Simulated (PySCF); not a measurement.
# What B97-2 and B3LYP cost for C6H11NOSi

C6H11NOSi (SMILES CC(C)c1ncoc1[SiH3]) has 20 atoms, and is taken here as neutral and with spin multiplicity 1. A run at the B3LYP/def2-SVP level (185 basis functions) took 15 s in PySCF, on 1 thread of an Arm Neoverse V2. Every run below took under a minute.

Neighbour distances include: Si–C 1.87 Å, C–O 1.33 to 1.37 Å, C–N 1.29 to 1.37 Å, C–C 1.37 to 1.53 Å. NMR calculation, run with PySCF 2.14.0 (with in-house routines). Settings: pcSseg-1 (215 functions); density fitting; continuum solvent, acetone. B97-2 took 36 s on 1 thread of an Arm Neoverse V2. Result: mean C shielding 94.9 ppm, mean H shielding 28.79 ppm, HOMO–LUMO gap 6.27 eV.

The geometry is the same as above. Single point, run with PySCF 2.14.0 (with in-house routines). Settings: def2-SVP (185 functions); density fitting; continuum solvent, acetone. B3LYP took 15 s on 1 thread of an Arm Neoverse V2. Result: energy −654.37733 hartree, HOMO–LUMO gap 6.18 eV, dipole 1.23 D.

Each time is the wall time of a single run on a host shared with other jobs, which makes it rough. The results hold for the settings shown, and need not be converged.
